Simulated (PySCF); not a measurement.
# Timings for C4H6O: LC-ωPBE and PBE0

C4H6O has 11 atoms, and is taken here with a charge of −1 and with spin multiplicity 2. A run at the PBE0-D3(BJ)/ma-def2-TZVP level (211 basis functions) finished in 13 s in PySCF, on 1 thread of an AMD EPYC 9R14 (Zen 4). Every run below took under a minute.

Neighbour distances: C–O 1.21 Å, C–C 1.34 to 1.51 Å, C–H 1.09 to 1.10 Å. Single points, computed with PySCF 2.14.0 (with in-house routines). Settings: ma-def2-TZVP (211 functions); unrestricted; density fitting. Each run used 1 thread of an AMD EPYC 9R14 (Zen 4).

| Method | Energy (hartree) | Wall time |
| --- | --- | --- |
| LC-ωPBE | −231.16027 | 20 s |
| PBE0-D3(BJ) | −231.04956 | 13 s |

The highest filled level lies above zero in at least one run, where the extra charge is then held only by the finite basis.

Times are wall-clock times, each measured once on a shared host, where other jobs can slow it. Results belong to these settings; their convergence is not shown here.
